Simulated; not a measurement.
# CuSn23O48: results and run times by method

The system is a supercell of composition CuSn23O48. A run at the HSE06 level (72 atoms, 1×1×1 shifted k mesh) finished in 72 s, on one NVIDIA GB300 GPU and 8 threads of an Arm Neoverse V2. Every run below took under five minutes.

Cell: 72 atoms, edges of 9.538, 9.538 and 9.636 Å, angles of 90°, 12.18 Å³ per atom. Single points with forces, populations and analysis of states, computed with an electronic-structure code. Settings: a 1×1×1 shifted k mesh; spin-polarised; symmetry off. Hardware for each run: one NVIDIA GB300 GPU and 8 threads of an Arm Neoverse V2.
- r²SCAN (plane waves to 500 eV with PAW): 9.0 s; gap 0.17 eV, largest force 0.120 eV/Å, net moment 1.00 μB
- HSE06 (plane waves to 420 eV with PAW): 72 s; gap 0.94 eV, largest force 0.266 eV/Å, net moment 1.00 μB

No cost ratio is given, since the runs differ in settings.

The HSE06 run was launched with `dft run in.yaml --threads 8 --pin off --max-ram 118750MiB --runs-dir r --events-out ev --progress --plain --backend cuda --devices 0,`.

Each time is the wall time of a single run on a shared host, where other jobs can slow it. Other jobs may have used the GPU too. The program was a development build of December 2026, and later builds may differ in speed. With spin, its times can include a search for a lower state. Gaps lie between the cell's highest filled and lowest empty level on the k mesh. Results belong to these settings; their convergence is not shown here.
